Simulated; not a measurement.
Ga15As15Cl at 3 levels of theory: results, times and hardware

The system is a supercell of composition Ga15As15Cl with a charge of −1 per cell. A run at the HSE06 level (31 atoms, 1×1×1 shifted k mesh) took 56 s, on 8 threads of an Intel Xeon 6975P-C (Granite Rapids), building on an earlier run. Every run below took under a minute.

Cell: 31 atoms, edges of 9.812 Å, angles of 109.5°, 23.46 Å³ per atom. Single points with forces, computed with an electronic-structure code. Settings: a 1×1×1 shifted k mesh; no spin polarisation. Hardware for each run: 8 threads of an Intel Xeon 6975P-C (Granite Rapids).

Method  Basis                         Gap (eV)  Largest force (eV/Å)  Wall time  Notes
PBE     PAW (an earlier set), 550 eV  1.20      0.013                 6.4 s
r²SCAN  PAW (an earlier set), 500 eV  1.49      0.391                 7.6 s
HSE06   PAW (an earlier set), 420 eV  –         0.305                 56 s       started from an earlier run; also populations and analysis of states

No ratio to PBE is drawn for r²SCAN or HSE06, since the runs differ in settings. At one k point in this cell, the results of HSE06 may be off.

The HSE06 run was launched with:
    dft run input.yaml --threads 8 --pin off --max-ram 18841MiB --backend cpu --events-out ev --progress --plain --runs-dir out

Times are wall-clock times, each measured once on a host shared with other jobs, which makes it rough. The times of the program are those of a development build of December 2026. Gaps lie between the cell's highest filled and lowest empty level on the k mesh. The 1×1×1 mesh is coarse, and a denser one would cost more. Results belong to these settings; their convergence is not shown here.
